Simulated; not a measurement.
# Timings for C5H4FNO: HF and r²SCAN

C5H4FNO (SMILES O=Cc1cc[nH]c1F) has 12 atoms, and is taken here as neutral and with spin multiplicity 1. A run at the r²SCAN-D4/def2-SVP level (132 basis functions) took 3.9 s, on 2 threads of an Arm Neoverse V1.

Neighbour distances include: C–F 1.33 Å, C–O 1.21 Å, C–N 1.35 to 1.37 Å, C–C 1.36 to 1.45 Å. Single points, computed with an electronic-structure code. Each one ran with 2 threads of an Arm Neoverse V1.
- r²SCAN-D4 (def2-SVP, 132 functions; no search from other starts): 3.9 s; energy −422.20077 hartree, HOMO–LUMO gap 4.06 eV
- HF (STO-3G, 44 functions): 0.42 s; energy −414.91200 hartree

No cost ratio is given, since the runs differ in settings.

The r²SCAN-D4/def2-SVP run was launched with `dft run input.yaml --threads 2 --pin off --max-ram 5220MiB --events-out events.jsonl --progress --plain --runs-dir runs`.

Each time is the wall time of a single run on a shared host, where other jobs can slow it. The program was a development build of December 2026, and later builds may differ in speed. Unless noted, its times include a search for a lower state from other starts. The results hold for the settings shown, and need not be converged.
